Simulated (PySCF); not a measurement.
# C6H13N4 at 2 levels of theory: results, times and hardware

C6H13N4 (SMILES C1N2CN3CN1C[NH+](C2)C3) has 23 atoms, and is taken here with a charge of +1 and with spin multiplicity 1. An NMR calculation at the B3LYP/pcSseg-1 level (235 basis functions) finished in 47 s in PySCF, on 1 thread of an Arm Neoverse V1.

Neighbour distances: C–N 1.42 to 1.54 Å, N–H 1.03 Å, C–H 1.10 Å. NMR calculations, run with PySCF 2.14.0 (with in-house routines). Settings: pcSseg-1 (235 functions); density fitting. Each one ran with 1 thread of an Arm Neoverse V1.

| Method | Mean C shielding (ppm) | Mean H shielding (ppm) | HOMO–LUMO gap (eV) | Wall time | Notes |
| --- | --- | --- | --- | --- | --- |
| B3LYP | 101.0 | 26.77 | 6.83 | 47 s |  |
| PBE0 | 108.9 | 26.51 | 8.17 | 49 s | continuum solvent, water |

No cost ratio is given, since the runs differ in settings.

Each time is the wall time of a single run on a host shared with other jobs, which makes it rough. Results belong to these settings; their convergence is not shown here.
